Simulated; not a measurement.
# The cost of calculations on VN

VN has 2 atoms, and is taken here as neutral and with spin multiplicity 7, which need not be its ground state. A run at the CCSDT(Q)/def2-SVP level (45 basis functions) took 56 s, on 1 thread of an AMD EPYC 7R13 (Zen 3). Every run below took under a minute.

Neighbour distances: V–N 1.62 Å. Single points, run with an electronic-structure code. Settings: def2-SVP (45 functions); unrestricted. Each run used 1 thread of an AMD EPYC 7R13 (Zen 3).

| Method | Energy (hartree) | Correlation energy (hartree) | Wall time | Notes |
| --- | --- | --- | --- | --- |
| PBE | −998.01742 | – | 14 s |  |
| r²SCAN | −998.26040 | – | 45 s |  |
| HF | −996.99679 | – | 3.9 s |  |
| B3LYP | −998.32481 | – | 7.5 s |  |
| PBE0 | −998.04502 | – | 7.0 s |  |
| ωB97M-V | −998.22495 | – | 33 s |  |
| B2PLYP | −997.98034 | – | 5.5 s | 10 frozen orbitals |
| RPA@PBE | −997.29149 | −0.33533 | 13 s | 10 frozen orbitals |
| CCSD(T) | −997.17978 | −0.18300 | 28 s | 10 frozen orbitals |
| CCSDT(Q) | −997.18417 | −0.18738 | 56 s | 10 frozen orbitals |

No ratio to PBE is drawn for the higher levels, because of searches for a lower state. CCSDT(Q) lies 4.39 millihartree below CCSD(T). The T1 diagnostic reaches 0.048, so coupled cluster is less dependable here than usual.

The CCSDT(Q) run was launched with `dft run in.yaml --threads 1 --pin off --events-out ev --progress --plain --max-ram 4096MiB --backend cpu`.

Each time is the wall time of a single run on a shared host, where other jobs can slow it. The program was a development build of December 2026, and later builds may differ in speed. Unless noted, its times include a search for a lower state from other starts. The results hold for the settings shown, and need not be converged.
